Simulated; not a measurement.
# The cost of calculations on C2H5GaGe

C2H5GaGe (SMILES C#[C][GeH2][GaH2]) has 9 atoms, and is taken here as neutral and with spin multiplicity 1. A run at the CCSD(T)/def2-TZVPP level (228 basis functions) finished in 2.0 min, on 4 threads of an Arm Neoverse V2.

Neighbour distances include: Ga–Ge 2.45 Å, Ge–C 1.91 Å, C–C 1.21 Å, Ge–H 1.54 Å. Single points, computed with an electronic-structure code. Hardware for each run: 4 threads of an Arm Neoverse V2.

| Method | Basis | Energy (hartree) | Correlation energy (hartree) | HOMO–LUMO gap (eV) | Dipole (D) | Wall time | Notes |
| --- | --- | --- | --- | --- | --- | --- | --- |
| LDA | def2-TZVPP (228 functions) | −4074.07704 | – | 3.22 | – | 1.1 s |  |
| BLYP-D4 | def2-TZVPP (228 functions) | −4081.12735 | – | 3.27 | – | 1.6 s |  |
| B97M-V | def2-TZVPP (228 functions) | −4080.27161 | – | 3.66 | – | 8.5 s |  |
| r²SCAN-D4 | def2-TZVPP (228 functions) | −4080.95320 | – | 3.81 | 0.57 | 3.7 s | also forces |
| CAM-B3LYP-D4 | def2-TZVPP (228 functions) | −4081.22047 | – | 7.34 | – | 3.2 s |  |
| HSE06-D4 | def2-TZVPP (228 functions) | −4080.40491 | – | 4.44 | – | 2.9 s |  |
| PBE0-D4 | def2-TZVPP (228 functions) | −4080.41028 | – | 5.20 | – | 2.7 s |  |
| B2PLYP | def2-TZVPP (228 functions) | −4080.21854 | – | – | – | 4.6 s | 20 frozen orbitals |
| MP2 | aug-cc-pVTZ (325 functions) | −4078.15615 | −0.86255 | – | – | 13 s | no frozen orbitals; density fitting; also forces |
| RPA@PBE | def2-TZVPP (228 functions) | −4078.41236 | −1.26868 | – | – | 3.8 s | 20 frozen orbitals |
| CCSD(T) | def2-TZVPP (228 functions) | −4078.06547 | −0.84655 | – | – | 2.0 min | 20 frozen orbitals |

With matching settings and hardware, B2PLYP/def2-TZVPP took about 4.4 times as long as LDA/def2-TZVPP, RPA@PBE/def2-TZVPP about 3.6 times and CCSD(T)/def2-TZVPP about 110 times. No ratio to LDA/def2-TZVPP is drawn for r²SCAN-D4/def2-TZVPP or MP2/aug-cc-pVTZ, since the runs differ in settings.

The CCSD(T)/def2-TZVPP run was launched with `dft run in.yaml --threads 4 --pin off --events-out ev --progress --plain --max-ram 10444MiB`.

Times are wall-clock times, each measured once on a shared host, where other jobs can slow it. The program was a development build of December 2026, and later builds may differ in speed. Unless noted, its times include a search for a lower state from other starts. Results belong to these settings; their convergence is not shown here.
